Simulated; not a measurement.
# What r²SCAN and CCSD(T) cost for C7H8S

C7H8S (SMILES C=Cc1cscc1C) has 16 atoms, and is taken here as neutral and with spin multiplicity 1. A run at the CCSD(T)/def2-SVP level (156 basis functions) needed 2.2 min, on 2 threads of an Intel Xeon at 2.5 GHz (Skylake/Cascade Lake). Every run below took under five minutes.

Neighbour distances: C–S 1.72 to 1.73 Å, C–C 1.34 to 1.50 Å, C–H 1.09 to 1.10 Å. Single points, run with an electronic-structure code. Hardware for each run: 2 threads of an Intel Xeon at 2.5 GHz (Skylake/Cascade Lake).
- MP2 (def2-TZVPP, 371 functions; 12 frozen orbitals): 59 s; energy −668.64536 hartree, correlation energy −1.30799 hartree
- CCSD(T) (def2-SVP, 156 functions; 12 frozen orbitals): 2.2 min; energy −668.07904 hartree, correlation energy −1.17684 hartree

No cost ratio is given, since the runs differ in settings.

Another geometry was used too. Neighbour distances: C–S 1.71 to 1.72 Å, C–C 1.33 to 1.49 Å, C–H 1.07 to 1.09 Å. Single point, run with an electronic-structure code. Settings: def2-SVP (156 functions); no search from other starts. r²SCAN-D4 took 7.8 s on 2 threads of an Intel Xeon at 2.5 GHz (Skylake/Cascade Lake). Result: energy −669.21230 hartree, HOMO–LUMO gap 4.23 eV.

The CCSD(T)/def2-SVP run was launched with `dft run input.yaml --threads 2 --pin off --max-ram 5220MiB --events-out events.jsonl --progress --plain --runs-dir runs`.

Times are wall-clock times, each measured once on a shared host, where other jobs can slow it. The times of the program are those of a development build of December 2026. Unless noted, its times include a search for a lower state from other starts. Results belong to these settings; their convergence is not shown here.
